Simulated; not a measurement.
# The cost of calculations on CH5ClMoN2

CH5ClMoN2 (SMILES [CH3][Mo](=[NH])(=[NH])[Cl]) has 10 atoms, and is taken here as neutral and with spin multiplicity 3, which need not be its ground state. A run at the CCSD(T)/def2-SVP level (116 basis functions) took 3.2 min, on 2 threads of an Arm Neoverse V1. Every run below took under five minutes.

Neighbour distances include: Mo–Cl 2.32 Å, Mo–N 1.72 to 1.90 Å, Mo–C 2.10 Å, N–H 1.02 to 1.03 Å. Single points, computed with an electronic-structure code. Settings: unrestricted; core potential. Hardware for each run: 2 threads of an Arm Neoverse V1.

| Method | Basis | Energy (hartree) | Correlation energy (hartree) | Wall time | Notes |
| --- | --- | --- | --- | --- | --- |
| MP2 | def2-TZVPP (261 functions) | −678.04558 | −1.27573 | 1.9 min | 8 frozen orbitals |
| CCSD(T) | def2-SVP (116 functions) | −677.43464 | −1.03190 | 3.2 min | 8 frozen orbitals |

No ratio is drawn from the two times, since the runs differ in settings. ⟨S²⟩ of the unrestricted determinant reaches 2.38, against 2.00 for a pure spin state. The T1 diagnostic reaches 0.050, so coupled cluster is less dependable here than usual.

Another geometry was used too. Neighbour distances include: Mo–Cl 2.30 Å, Mo–N 1.72 Å, Mo–C 2.10 Å, N–H 1.02 Å. Single point, run with an electronic-structure code. Settings: def2-TZVPD (242 functions); unrestricted; core potential. PBE0 took 65 s on 2 threads of an Arm Neoverse V1. Result: energy −678.72302 hartree.

Another geometry was used too. Neighbour distances include: Mo–Cl 2.24 Å, Mo–N 1.75 to 1.78 Å, Mo–C 2.22 Å, N–H 1.02 Å. Single point, run with an electronic-structure code. Settings: def2-SVP (116 functions); unrestricted; no search from other starts; core potential. r²SCAN-D4 took 7.8 s on 2 threads of an Arm Neoverse V1. Result: energy −678.66673 hartree.

The CCSD(T)/def2-SVP run was launched with `dft run input.yaml --threads 2 --pin off --max-ram 5220MiB --events-out events.jsonl --progress --plain --runs-dir runs`.

Times are wall-clock times, each measured once on a shared host, where other jobs can slow it. The program was a development build of December 2026, and later builds may differ in speed. Unless noted, its times include a search for a lower state from other starts. Results belong to these settings; their convergence is not shown here.
